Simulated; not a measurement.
# LiSi2: results and run times by method

LiSi2 has 3 atoms, and is taken here with a charge of +1 and with spin multiplicity 1. A run at the PBE0-D4/def2-TZVP level (88 basis functions) took 2.5 s, on 4 threads of an Arm Neoverse V2.

Neighbour distances: Si–Si 2.12 Å, Li–Si 2.55 Å. Single points, computed with an electronic-structure code. Settings: def2-TZVP (88 functions). Hardware for each run: 4 threads of an Arm Neoverse V2.

| Method | Energy (hartree) | HOMO–LUMO gap (eV) | Wall time | Notes |
| --- | --- | --- | --- | --- |
| PBE-D4 | −585.84641 | – | 0.80 s | no search from other starts; started from an earlier run |
| r²SCAN-D4 | −586.08921 | – | 1.4 s | no search from other starts; started from an earlier run |
| PBE0-D4 | −585.88819 | 1.25 | 2.5 s |  |

No ratio to PBE-D4 is drawn for r²SCAN-D4 or PBE0-D4, because of different settings or a start from an earlier run.

The PBE0-D4 run was launched with `dft run in.yaml --threads 4 --pin off --events-out ev --progress --plain --max-ram 3916MiB`.

Each time is the wall time of a single run on a host shared with other jobs, which makes it rough. The times of the program are those of a development build of December 2026. Unless noted, its times include a search for a lower state from other starts. Results belong to these settings; their convergence is not shown here.
